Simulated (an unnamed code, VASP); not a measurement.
The cost of calculations on GeO2

The system is a crystal of composition GeO2. A run at the G₀W₀@PBE level (6 atoms, 4×4×6 k mesh) took 6.8 min in the unnamed code, on 4 threads of an AMD EPYC (Zen 3).

Cell: 6 atoms, space group P4_2/mnm, edges of 4.410, 4.410 and 2.870 Å, angles of 90°, 9.30 Å³ per atom. Single points, computed with the unnamed code. Settings: no spin polarisation. Hardware for each run: 4 threads of an AMD EPYC (Zen 3).

Method    Basis        k mesh  Gap (eV)  Pressure (GPa)  Largest force (eV/Å)  Wall time  Notes
PBE       PAW, 420 eV  6×6×8   1.80      11.0            0.084                 11 s       also forces, stress and bands on a path
r²SCAN    PAW, 500 eV  6×6×8   2.52      0.0             0.000                 20 s       also forces, stress, bands on a path and fields on a grid
HSE06     PAW, 420 eV  4×4×6   3.74      −1.3            0.074                 4.9 min    also forces, stress, bands on a path and fields on a grid
PBE0      PAW, 420 eV  4×4×6   4.47      −1.3            0.074                 4.5 min    also forces, stress and bands on a path
G₀W₀@PBE  PAW, 420 eV  4×4×6   3.76      –               –                     6.8 min    166 empty bands; screening to 120 eV; contour deformation

No ratio to PBE is drawn for the higher levels, since the runs differ in settings. The 3.76 eV of G₀W₀@PBE is a quasiparticle gap; its starting point has 1.80 eV.

Starting cell: 6 atoms, space group P4_2/mnm, edges of 4.395, 4.395 and 2.860 Å, angles of 90°, 9.21 Å³ per atom. Relaxations of cell and atoms, run with VASP 6.6.1. Settings: plane waves to 600 eV with PAW (Ge_d, O); a 6×6×10 k mesh; no spin polarisation. Each run used 2 MPI ranks on an Intel Xeon 6975P-C (Granite Rapids).

Method  Relaxed volume (Å³/atom)  Gap (eV)
PBEsol  9.41                      1.59
r²SCAN  9.34                      2.42

The cell relaxes to 9.34 Å³ per atom with r²SCAN, against 9.41 with PBEsol.

The G₀W₀@PBE run was launched with:
    dft run input.yaml --threads 4 --pin off --max-ram 9216MiB --backend cpu --events-out ev --progress --plain --runs-dir out

Times are wall-clock times, each measured once on a shared host, where other jobs can slow it. The unnamed code was a development build of December 2026, and later builds may differ in speed. Gaps are read on the k mesh, which can miss the band edges. Results belong to these settings; their convergence is not shown here.
